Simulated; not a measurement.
# How long does CCSD(T) take for CHSbSe?

CHSbSe (SMILES [CH]1=[Sb][Se]1) has 4 atoms, and is taken here as neutral and with spin multiplicity 3, which need not be its ground state. A run at the CCSD(T)/def2-TZVPP level (143 basis functions) took 2.3 min, on 2 threads of an Arm Neoverse V2.

Neighbour distances: Sb–Se 2.54 Å, C–Sb 2.13 Å, C–Se 1.88 Å, C–H 1.08 Å. Single point, run with an electronic-structure code. Settings: def2-TZVPP (143 functions); unrestricted; core potential. CCSD(T) (14 frozen orbitals) took 2.3 min on 2 threads of an Arm Neoverse V2. Result: energy −2678.28120 hartree, correlation energy −0.76529 hartree.

Another geometry was used too. Neighbour distances: Sb–Se 2.75 Å, C–Sb 1.98 Å, C–Se 1.86 Å, C–H 1.08 Å. Single point, run with an electronic-structure code. Settings: def2-TZVPD (159 functions); unrestricted; core potential. PBE0 took 23 s on 2 threads of an Arm Neoverse V2. Result: energy −2680.12532 hartree.

The CCSD(T)/def2-TZVPP run was launched with `dft run input.yaml --threads 2 --pin off --max-ram 4350MiB --events-out events.jsonl --progress --plain --runs-dir runs`.

Each time is the wall time of a single run on a host shared with other jobs, which makes it rough. The program was a development build of December 2026, and later builds may differ in speed. Unless noted, its times include a search for a lower state from other starts. The results hold for the settings shown, and need not be converged.
